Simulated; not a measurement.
# The cost of calculations on LaTiGe

The system is a periodic cell of composition LaTiGe. A run at the r²SCAN level (24 atoms, 3×3×3 k mesh) needed 15 s, on 8 threads of an Arm Neoverse V2. Every run below took under a minute.

Cell: 24 atoms, space group P4/nmm, edges of 8.373, 8.373 and 9.919 Å, angles of 115°, 115° and 90°, 23.25 Å³ per atom. Single point with forces and stress, computed with an electronic-structure code. Settings: plane waves to 500 eV with PAW; a 3×3×3 k mesh; no spin polarisation. r²SCAN took 15 s on 8 threads of an Arm Neoverse V2. Result: no gap, pressure 0.0 GPa, largest force 0.042 eV/Å.

Another cell: 24 atoms, space group P4/nmm, edges of 8.387, 8.387 and 9.928 Å, angles of 115°, 115° and 90°, 23.34 Å³ per atom. Single point with forces, stress and fields on a grid, computed with an electronic-structure code. Settings: plane waves to 420 eV with PAW; a 3×3×3 k mesh; no spin polarisation. PBE took 5.5 s on 8 threads of an Intel Xeon 6975P-C (Granite Rapids). Result: no gap, pressure 0.0 GPa, largest force 0.065 eV/Å.

The r²SCAN run was launched with `dft run input.yaml --threads 8 --pin off --max-ram 14336MiB --backend cpu --events-out ev --progress --plain --runs-dir out`.

Each time is the wall time of a single run on a host shared with other jobs, which makes it rough. The program was a development build of December 2026, and later builds may differ in speed. The results hold for the settings shown, and need not be converged.
